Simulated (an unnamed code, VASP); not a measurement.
# C12F2 at 3 levels of theory: results, times and hardware

The system is a slab of composition C12F2. A run at the HSE06 level (14 atoms, 4×4×1 k mesh) took 6.7 s in the unnamed code, on one NVIDIA GB300 GPU and 8 threads of an Arm Neoverse V2.

Cell: 14 atoms, edges of 2.513, 2.513 and 26.272 Å, angles of 90°, 90° and 120°. Single points with forces, populations and analysis of states, run with the unnamed code. Settings: a 4×4×1 k mesh; no spin polarisation. Hardware for each run: one NVIDIA GB300 GPU and 8 threads of an Arm Neoverse V2.

| Method | Basis | Gap (eV) | Largest force (eV/Å) | Wall time |
| --- | --- | --- | --- | --- |
| r²SCAN | PAW, 500 eV | 4.92 | 0.193 | 2.5 s |
| HSE06 | PAW, 420 eV | 6.00 | 0.484 | 6.7 s |

No cost ratio is given, since the runs differ in settings.

The cell is the same as above. Single point with forces and stress, run with VASP 6.6.1. Settings: plane waves to 520 eV with PAW (C, F); a 6×6×1 k mesh; no spin polarisation. PBEsol result: gap 4.27 eV, largest force 0.444 eV/Å.

Each time is the wall time of a single run on a shared host, where other jobs can slow it. Other jobs may have used the GPU too. The times of the unnamed code are those of a development build of December 2026. Gaps lie between the cell's highest filled and lowest empty level on the k mesh. The 4×4×1 mesh is coarse, and a denser one would cost more. The results hold for the settings shown, and need not be converged.
